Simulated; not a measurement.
The cost of calculations on As5P4

As5P4 has 9 atoms, and is taken here as neutral and with spin multiplicity 2. A run at the PBE0-D4/def2-SVP level (232 basis functions) needed 33 s, on 4 threads of an Arm Neoverse V1. Every run below took under a minute.

Neighbour distances: As–As 2.45 to 2.50 Å, As–P 2.35 to 2.43 Å, P–P 2.23 to 2.29 Å. Single points, computed with an electronic-structure code. Settings: def2-SVP (232 functions); unrestricted; no search from other starts. Each run used 4 threads of an Arm Neoverse V1.

Method      Energy (hartree)  Wall time  Notes
PBE-D4      −12540.93926      14 s       started from an earlier run
PBE0-D4     −12541.34419      33 s
r²SCANh-D4  −12543.02949      57 s       started from an earlier run

No ratio to PBE-D4 is drawn for PBE0-D4 or r²SCANh-D4, because of different settings or a start from an earlier run.

The PBE0-D4 run was launched with:
    dft run in.yaml --threads 4 --pin off --events-out ev --progress --plain --max-ram 6963MiB

Each time is the wall time of a single run on a shared host, where other jobs can slow it. The program was a development build of December 2026, and later builds may differ in speed. Results belong to these settings; their convergence is not shown here.
